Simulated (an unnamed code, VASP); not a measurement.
# How long does HSE06 take for CaPd2?

The system is a crystal of composition CaPd2. A run at the HSE06 level (6 atoms, 2×2×2 k mesh) finished in 21 min in VASP, with 1 MPI rank on an AMD EPYC 7R13 (Zen 3).

Starting cell: 6 atoms, space group Fd-3m, edges of 5.430 Å, angles of 60°, 18.87 Å³ per atom. Relaxations of cell and atoms, computed with the unnamed code. Settings: an 8×8×8 k mesh; no spin polarisation.
- PBE-D3(BJ) (plane waves to 420 eV with PAW; also fields on a grid): relaxed volume 18.46 Å³/atom, no gap
- r²SCAN (plane waves to 500 eV with PAW): relaxed volume 18.79 Å³/atom, no gap

Another cell: 6 atoms, space group Fd-3m, edges of 5.396 Å, angles of 60°, 18.52 Å³ per atom. Single point with populations, computed with VASP 6.6.1. Settings: plane waves to 400 eV with PAW (Ca_sv, Pd); a 2×2×2 k mesh; spin-polarised. HSE06 took 21 min with 1 MPI rank on an AMD EPYC 7R13 (Zen 3). Result: no gap, pressure 3.5 GPa.

The time of HSE06 includes a first step with PBE, which took 35 s.

Each step of the HSE06 run was launched with `mpirun -np 1 vasp_std > vasp.out`.

Times are wall-clock times, each measured once on a shared host, where other jobs can slow it. The 2×2×2 mesh is coarse, and a denser one would cost more. The results hold for the settings shown, and need not be converged.
